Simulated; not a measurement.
# How long does CCSD(T) take for CH3Si?

CH3Si (SMILES C=[SiH-]) has 5 atoms, and is taken here with a charge of −1 and with spin multiplicity 1. A run at the CCSD(T)/def2-TZVPPD level (136 basis functions) took 6.5 s, on 2 threads of an Arm Neoverse V1. Every run below took under ten seconds.

Neighbour distances: Si–C 1.76 Å, Si–H 1.56 Å, C–H 1.09 Å. Single points, computed with an electronic-structure code. Settings: def2-TZVPPD (136 functions). Each one ran with 2 threads of an Arm Neoverse V1.

| Method | Energy (hartree) | Correlation energy (hartree) | HOMO–LUMO gap (eV) | Wall time | Notes |
| --- | --- | --- | --- | --- | --- |
| PBE-D4 | −329.18144 | – | – | 1.0 s |  |
| r²SCAN-D4 | −329.32829 | – | – | 2.1 s |  |
| B3LYP-D4 | −329.41695 | – | – | 1.4 s |  |
| PBE0-D4 | −329.20976 | – | 4.72 | 1.1 s |  |
| ωB97M-V | −329.33591 | – | – | 4.6 s |  |
| CCSD(T) | −328.84722 | −0.34887 | – | 6.5 s | 6 frozen orbitals |

With matching settings and hardware, r²SCAN-D4 took about 2.0 times as long as PBE-D4, ωB97M-V about 4.5 times and CCSD(T) about 6.5 times.

The CCSD(T) run was launched with `dft run in.yaml --threads 2 --pin off --events-out ev --progress --plain --max-ram 4352MiB`.

Each time is the wall time of a single run on a host shared with other jobs, which makes it rough. The program was a development build of December 2026, and later builds may differ in speed. Unless noted, its times include a search for a lower state from other starts. The results hold for the settings shown, and need not be converged.
